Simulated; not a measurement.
# Be3Te2 at 11 levels of theory: results, times and hardware

Be3Te2 has 5 atoms, and is taken here with a charge of +1 and with spin multiplicity 4, which need not be its ground state. A run at the CCSD(T)/def2-SVP level (79 basis functions) took 6.0 s, on 4 threads of an Arm Neoverse V2, building on an earlier run. Every run below took under a minute.

Neighbour distances: Be–Te 2.40 to 2.47 Å, Be–Be 2.10 Å. Single points, run with an electronic-structure code. Settings: unrestricted; no search from other starts. Each run used 4 threads of an Arm Neoverse V2.

| Method | Basis | Energy (hartree) | Correlation energy (hartree) | Wall time | Notes |
| --- | --- | --- | --- | --- | --- |
| BLYP-D4 | def2-TZVP (157 functions) | −579.91317 | – | 3.0 s | core potential; started from an earlier run |
| PBE-D4 | def2-TZVP (157 functions) | −579.94022 | – | 2.6 s | core potential; started from an earlier run |
| r²SCAN-D4 | def2-TZVP (157 functions) | −580.22179 | – | 7.0 s | core potential; started from an earlier run |
| HF | STO-3G (69 functions) | −13137.44234 | – | 1.6 s |  |
| B3LYP-D4 | def2-TZVP (157 functions) | −580.21622 | – | 3.7 s | core potential; started from an earlier run |
| PBE0-D4 | def2-TZVP (157 functions) | −579.98372 | – | 3.5 s | core potential; started from an earlier run |
| ωB97X-V | def2-TZVP (157 functions) | −579.95852 | – | 11 s | core potential; started from an earlier run |
| PBE-QIDH | def2-TZVP (157 functions) | −579.64804 | – | 6.0 s | 8 frozen orbitals; core potential; started from an earlier run |
| MP2 | def2-TZVP (157 functions) | −578.75790 | −1.09204 | 2.9 s | 8 frozen orbitals; core potential; started from an earlier run |
| RPA@PBE | def2-TZVP (157 functions) | −579.12821 | −1.51043 | 5.5 s | 8 frozen orbitals; core potential; started from an earlier run |
| CCSD(T) | def2-SVP (79 functions) | −577.92540 | −0.33839 | 6.0 s | 8 frozen orbitals; core potential; started from an earlier run |

No ratio to PBE-D4/def2-TZVP is drawn for the higher levels, because of different settings or a start from an earlier run.

The CCSD(T)/def2-SVP run was launched with `dft run in.yaml --threads 4 --pin off --events-out ev --progress --plain --max-ram 3916MiB`.

Each time is the wall time of a single run on a shared host, where other jobs can slow it. The times of the program are those of a development build of December 2026. Results belong to these settings; their convergence is not shown here.
